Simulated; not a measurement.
Timings for RbBSe3: r²SCAN and PBE0

The system is a crystal of composition RbBSe3. A run at the PBE0 level (20 atoms, 2×2×4 k mesh) finished in 11 min, on 6 threads of an Intel Xeon Platinum 8259CL (Cascade Lake).

Cell: 20 atoms, space group P2_1/c, edges of 7.354, 12.497 and 6.225 Å, angles of 90°, 104.5° and 90°, 27.69 Å³ per atom. Single points with forces, stress, DOS, Bader charges, populations and fields on a grid, computed with an electronic-structure code. Settings: no spin polarisation. Hardware for each run: 6 threads of an Intel Xeon Platinum 8259CL (Cascade Lake).

Method  Basis                         k mesh  Gap (eV)  Pressure (GPa)  Largest force (eV/Å)  Wall time  Notes
r²SCAN  PAW (an earlier set), 500 eV  4×2×4   1.95      0.0             0.007                 3.1 min    also bands on a path
PBE0    PAW (an earlier set), 420 eV  2×2×4   3.34      −0.3            0.256                 11 min

No ratio is drawn from the two times, since the runs differ in settings.

Starting cell: 20 atoms, space group P2_1/c, edges of 7.279, 12.385 and 6.169 Å, angles of 90°, 105.7° and 90°, 26.77 Å³ per atom. Relaxation of cell and atoms, computed with an electronic-structure code. Settings: plane waves to 500 eV with PAW (an earlier set); a 4×2×4 k mesh; no spin polarisation. r²SCAN took 6.4 min on 6 threads of an Intel Xeon Platinum 8259CL (Cascade Lake). Result: relaxed volume 27.69 Å³/atom, gap 1.95 eV.

The PBE0 run was launched with:
    dft run input.yaml --threads 6 --pin off --max-ram 14336MiB --backend cpu --events-out ev --progress --plain --runs-dir out

Times are wall-clock times, each measured once on a shared host, where other jobs can slow it. The times of the program are those of a development build of December 2026. Gaps are read on the k mesh, which can miss the band edges. Results belong to these settings; their convergence is not shown here.
